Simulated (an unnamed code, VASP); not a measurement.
# The cost of calculations on Rb2SnSi3O9

The system is a periodic cell of composition Rb2SnSi3O9. A run at the r²SCAN level (30 atoms, 4×4×3 k mesh) finished in 75 s in the unnamed code, on 1 thread of an Arm Neoverse V2.

Cell: 30 atoms, space group P6_3/m, edges of 6.943, 6.943 and 10.040 Å, angles of 90°, 90° and 120°, 13.97 Å³ per atom. Single points with forces, stress, populations and field gradients, computed with the unnamed code. Settings: a 4×4×3 k mesh. Each run used 1 thread of an Arm Neoverse V2.

| Method | Basis | Gap (eV) | Pressure (GPa) | Largest force (eV/Å) | Wall time | Notes |
| --- | --- | --- | --- | --- | --- | --- |
| PBE+SOC | fully relativistic PAW, 420 eV | 4.21 | 4.7 | 0.019 | 8.6 min | noncollinear spin |
| r²SCAN | PAW, 500 eV | 4.90 | −0.2 | 0.389 | 75 s | no spin polarisation |

No ratio is drawn from the two times, since the runs differ in settings.

The cell is the same as above. Single point with forces, stress and field gradients, computed with VASP 6.6.1. Settings: plane waves to 520 eV with PAW (O, Rb_sv, Si, Sn_d); a 4×4×3 k mesh; no spin polarisation. r²SCAN result: gap 4.92 eV, pressure 0.2 GPa, largest force 0.391 eV/Å.

The r²SCAN (unnamed code) run was launched with `dft run input.yaml --threads 1 --pin off --max-ram 3072MiB --backend cpu --events-out ev --progress --plain --runs-dir out`.

Times are wall-clock times, each measured once on a shared host, where other jobs can slow it. The times of the unnamed code are those of a development build of December 2026. With spin, its times can include a search for a lower state. Gaps are read on the k mesh, which can miss the band edges. The results hold for the settings shown, and need not be converged.
